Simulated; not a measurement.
# How long does MP2 take for Cu3F4?

Cu3F4 has 7 atoms, and is taken here as neutral and with spin multiplicity 4, which need not be its ground state. A run at the MP2/def2-TZVP level (259 basis functions) needed 35 s, on 4 threads of an Arm Neoverse V2, building on an earlier run. Every run below took under five minutes.

Neighbour distances: Cu–Cu 2.65 Å, Cu–F 1.92 to 2.06 Å. Single points, computed with an electronic-structure code. Settings: unrestricted; no search from other starts. Each one ran with 4 threads of an Arm Neoverse V2.

| Method | Basis | Energy (hartree) | Correlation energy (hartree) | Wall time | Notes |
| --- | --- | --- | --- | --- | --- |
| PBE-D4 | def2-TZVP (259 functions) | −5320.08268 | – | 9.5 s | started from an earlier run |
| r²SCAN-D4 | def2-TZVP (259 functions) | −5320.99426 | – | 25 s | started from an earlier run |
| HF | 6-31G (117 functions) | −5313.85343 | – | 6.5 s |  |
| B3LYP-D4 | 6-31G (117 functions) | −5320.23432 | – | 12 s |  |
| PBE0-D4 | def2-TZVP (259 functions) | −5320.03784 | – | 28 s | started from an earlier run |
| r²SCANh-D4 | def2-TZVP (259 functions) | −5320.89345 | – | 82 s | started from an earlier run |
| MP2 | def2-TZVP (259 functions) | −5316.97852 | −2.12204 | 35 s | 31 frozen orbitals; started from an earlier run |

With matching settings and hardware, B3LYP-D4/6-31G took about 1.8 times as long as HF/6-31G. No ratio to HF/6-31G is drawn for PBE0-D4/def2-TZVP, r²SCANh-D4/def2-TZVP or MP2/def2-TZVP, since the runs differ in settings. ⟨S²⟩ of the unrestricted determinant reaches 4.30, against 3.75 for a pure spin state.

The MP2/def2-TZVP run was launched with `dft run in.yaml --threads 4 --pin off --events-out ev --progress --plain --max-ram 4787MiB`.

Times are wall-clock times, each measured once on a host shared with other jobs, which makes it rough. The times of the program are those of a development build of December 2026. The results hold for the settings shown, and need not be converged.
